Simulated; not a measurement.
# What PBE and r²SCAN cost for TiNbTe3

The system is a crystal of composition TiNbTe3. A run at the r²SCAN level (10 atoms, 6×8×4 k mesh) took 2.3 min, on 1 thread of an Intel Xeon Platinum 8488C (Sapphire Rapids). Every run below took under ten minutes.

Cell: 10 atoms, space group P2_1/m, edges of 7.203, 3.691 and 9.731 Å, angles of 90°, 105.4° and 90°, 24.95 Å³ per atom. Single points with forces and stress, run with an electronic-structure code. Settings: a 6×8×4 k mesh; no spin polarisation. Each run used 1 thread of an Intel Xeon Platinum 8488C (Sapphire Rapids).
- PBE (plane waves to 420 eV with PAW; also bands on a path, DOS, Bader charges, populations and fields on a grid): 5.1 min; no gap, pressure 0.0 GPa, largest force 0.008 eV/Å
- r²SCAN (plane waves to 500 eV with PAW): 2.3 min; no gap, pressure −0.3 GPa, largest force 0.260 eV/Å

No cost ratio is given, since the runs differ in settings.

The r²SCAN run was launched with `dft run input.yaml --threads 1 --pin off --max-ram 2560MiB --backend cpu --events-out ev --progress --plain --runs-dir out`.

Times are wall-clock times, each measured once on a shared host, where other jobs can slow it. The times of the program are those of a development build of December 2026. Results belong to these settings; their convergence is not shown here.
